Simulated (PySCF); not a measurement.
What PBE0 and B3LYP cost for C4HF9O

C4HF9O (SMILES OC(C(F)(F)F)(C(F)(F)F)C(F)(F)F) has 15 atoms, and is taken here as neutral and with spin multiplicity 1. An NMR calculation at the B3LYP/pcSseg-2 level (518 basis functions) needed 79 s in PySCF, on 2 threads of an Intel Xeon 6975P-C (Granite Rapids). Every run below took under five minutes.

Neighbour distances: C–F 1.32 to 1.34 Å, C–O 1.38 Å, C–C 1.55 to 1.56 Å, O–H 0.97 Å. NMR calculations, computed with PySCF 2.14.0 (with in-house routines). Settings: density fitting. Hardware for each run: 2 threads of an Intel Xeon 6975P-C (Granite Rapids).

Method  Basis                     Mean C shielding (ppm)  Mean H shielding (ppm)  HOMO–LUMO gap (eV)  Wall time  Notes
B3LYP   pcSseg-2 (518 functions)  59.1                    28.98                   9.53                79 s
PBE0    pcSseg-1 (243 functions)  70.1                    29.03                   10.59               28 s       also field gradients and fields on a grid

No ratio is drawn from the two times, since the runs differ in settings.

Each time is the wall time of a single run on a shared host, where other jobs can slow it. Results belong to these settings; their convergence is not shown here.
